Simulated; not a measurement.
# Timings for CH6GeOSi: BLYP, CCSD(T) and more

CH6GeOSi (SMILES O[SiH]1[CH2][GeH2]1) has 10 atoms, and is taken here as neutral and with spin multiplicity 1. A run at the CCSD(T)/def2-TZVPP level (236 basis functions) needed 2.3 min, on 4 threads of an Arm Neoverse V1. Every run below took under five minutes.

Neighbour distances include: Ge–Si 2.30 Å, Ge–C 2.04 Å, Si–O 1.64 Å, Si–C 1.85 Å. Single points, run with an electronic-structure code. Each one ran with 4 threads of an Arm Neoverse V1.

| Method | Basis | Energy (hartree) | Correlation energy (hartree) | HOMO–LUMO gap (eV) | Dipole (D) | Wall time | Notes |
| --- | --- | --- | --- | --- | --- | --- | --- |
| BLYP-D4 | def2-TZVPP (236 functions) | −2483.52826 | – | 4.28 | – | 2.1 s |  |
| revPBE-D4 | def2-TZVPP (236 functions) | −2483.26428 | – | 4.36 | – | 2.1 s |  |
| B97M-V | def2-TZVPP (236 functions) | −2483.02088 | – | 4.79 | – | 8.5 s |  |
| r²SCAN-D4 | def2-TZVPP (236 functions) | −2483.40828 | – | 4.88 | 1.02 | 4.8 s | also forces |
| HSE06-D4 | def2-TZVPP (236 functions) | −2482.98144 | – | 5.43 | – | 3.5 s |  |
| PBE0-D4 | def2-TZVPP (236 functions) | −2482.99398 | – | 6.19 | – | 3.2 s |  |
| ωB97X-V | def2-TZVPP (236 functions) | −2483.22690 | – | 10.37 | – | 8.5 s |  |
| PBE-QIDH | def2-TZVPP (236 functions) | −2482.55926 | – | – | – | 6.0 s | 16 frozen orbitals |
| MP2 | def2-QZVPP (453 functions) | −2481.73696 | −1.09647 | – | – | 23 s | 16 frozen orbitals |
| RPA@PBE | def2-TZVPP (236 functions) | −2481.80693 | −1.28824 | – | – | 5.5 s | 16 frozen orbitals |
| CCSD(T) | def2-TZVPP (236 functions) | −2481.43990 | −0.85583 | – | – | 2.3 min | 16 frozen orbitals |

On like hardware and at like settings, PBE-QIDH/def2-TZVPP took about 2.9 times as long as BLYP-D4/def2-TZVPP, RPA@PBE/def2-TZVPP about 2.7 times and CCSD(T)/def2-TZVPP about 67 times. No ratio to BLYP-D4/def2-TZVPP is drawn for r²SCAN-D4/def2-TZVPP or MP2/def2-QZVPP, since the runs differ in settings.

The CCSD(T)/def2-TZVPP run was launched with `dft run in.yaml --threads 4 --pin off --events-out ev --progress --plain --max-ram 10444MiB`.

Times are wall-clock times, each measured once on a shared host, where other jobs can slow it. The times of the program are those of a development build of December 2026. Unless noted, its times include a search for a lower state from other starts. Results belong to these settings; their convergence is not shown here.
